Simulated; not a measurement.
# How long does CCSD(T) take for GaSi2H4F?

GaSi2H4F has 8 atoms, and is taken here as neutral and with spin multiplicity 1. A run at the CCSD(T)/def2-SVP level (102 basis functions) took 3.9 s, on 2 threads of an Intel Xeon 6975P-C (Granite Rapids). Every run below took under ten seconds.

Neighbour distances include: Ga–Si 2.33 to 2.82 Å, Ga–F 2.23 Å, Si–Si 2.37 Å, Si–F 1.73 Å. Single points, run with an electronic-structure code. Each run used 2 threads of an Intel Xeon 6975P-C (Granite Rapids).

| Method | Basis | Energy (hartree) | Correlation energy (hartree) | HOMO–LUMO gap (eV) | Dipole (D) | Wall time | Notes |
| --- | --- | --- | --- | --- | --- | --- | --- |
| PBE0 | def2-TZVPD (216 functions) | −2605.57438 | – | 5.14 | 1.35 | 4.8 s | also forces |
| MP2 | def2-TZVPP (219 functions) | −2603.66879 | −0.72278 | – | – | 3.3 s | 20 frozen orbitals |
| CCSD(T) | def2-SVP (102 functions) | −2603.00820 | −0.64379 | – | – | 3.9 s | 20 frozen orbitals |

No ratio to PBE0/def2-TZVPD is drawn for MP2/def2-TZVPP or CCSD(T)/def2-SVP, since the runs differ in settings.

The CCSD(T)/def2-SVP run was launched with `dft run input.yaml --threads 2 --pin off --max-ram 4350MiB --events-out events.jsonl --progress --plain --runs-dir runs`.

Times are wall-clock times, each measured once on a shared host, where other jobs can slow it. The times of the program are those of a development build of December 2026. Unless noted, its times include a search for a lower state from other starts. Results belong to these settings; their convergence is not shown here.
